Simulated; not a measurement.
How long does HSE06 take for Ta7RuO20?

The system is a supercell of composition Ta7RuO20 with a charge of +1 per cell. A run at the HSE06 level (28 atoms, 1×1×1 shifted k mesh) finished in 34 s, on one NVIDIA H100 GPU and 2 threads of an AMD EPYC 7R13 (Zen 3), building on an earlier run. Every run below took under a minute.

Cell: 28 atoms, edges of 12.505, 6.727 and 13.272 Å, angles of 68.6°, 30.1° and 81.3°, 17.42 Å³ per atom. Single points with forces, run with an electronic-structure code. Settings: a 1×1×1 shifted k mesh; spin-polarised; total moment held. Each run used one NVIDIA H100 GPU and 2 threads of an AMD EPYC 7R13 (Zen 3).

Method  Basis                         Gap (eV)  Largest force (eV/Å)  Net moment (μB)  Wall time  Notes
PBEsol  PAW (an earlier set), 550 eV  0.71      0.029                 2.00             4.0 s
r²SCAN  PAW (an earlier set), 500 eV  1.26      0.382                 2.00             5.2 s
HSE06   PAW (an earlier set), 420 eV  2.48      1.372                 2.00             34 s       started from an earlier run; also populations, field gradients and analysis of states

No ratio to PBEsol is drawn for r²SCAN or HSE06, since the runs differ in settings.

Times are wall-clock times, each measured once on a host shared with other jobs, which makes it rough. Other jobs may have used the GPU too. The times of the program are those of a development build of December 2026. With spin, its times can include a search for a lower state. Gaps lie between the cell's highest filled and lowest empty level on the k mesh. The 1×1×1 mesh is coarse, and a denser one would cost more. Results belong to these settings; their convergence is not shown here.
